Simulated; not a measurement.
# The cost of calculations on C4H7BrSi

C4H7BrSi (SMILES C=CC(Br)=C[SiH3]) has 13 atoms, and is taken here as neutral and with spin multiplicity 1. A run at the CCSD(T)/def2-SVP level (141 basis functions) needed 39 s, on 2 threads of an Intel Xeon Platinum 8259CL (Cascade Lake).

Neighbour distances include: C–Br 1.90 Å, Si–C 1.87 Å, C–C 1.34 to 1.46 Å, Si–H 1.49 Å. Single points, computed with an electronic-structure code. Each run used 2 threads of an Intel Xeon Platinum 8259CL (Cascade Lake).
- MP2 (def2-TZVPP, 312 functions; 18 frozen orbitals): 22 s; energy −3017.96681 hartree, correlation energy −1.04947 hartree
- CCSD(T) (def2-SVP, 141 functions; 18 frozen orbitals): 39 s; energy −3017.28086 hartree, correlation energy −0.95296 hartree

No cost ratio is given, since the runs differ in settings.

Another geometry was used too. Neighbour distances include: C–Br 1.93 Å, Si–C 1.88 Å, C–C 1.33 to 1.45 Å, Si–H 1.46 to 1.47 Å. Single point, run with an electronic-structure code. Settings: def2-SVP (141 functions); no search from other starts. r²SCAN-D4 took 3.3 s on 2 threads of an Intel Xeon Platinum 8259CL (Cascade Lake). Result: energy −3019.58849 hartree, HOMO–LUMO gap 3.91 eV.

The CCSD(T)/def2-SVP run was launched with `dft run input.yaml --threads 2 --pin off --max-ram 5220MiB --events-out events.jsonl --progress --plain --runs-dir runs`.

Times are wall-clock times, each measured once on a shared host, where other jobs can slow it. The program was a development build of December 2026, and later builds may differ in speed. Unless noted, its times include a search for a lower state from other starts. The results hold for the settings shown, and need not be converged.
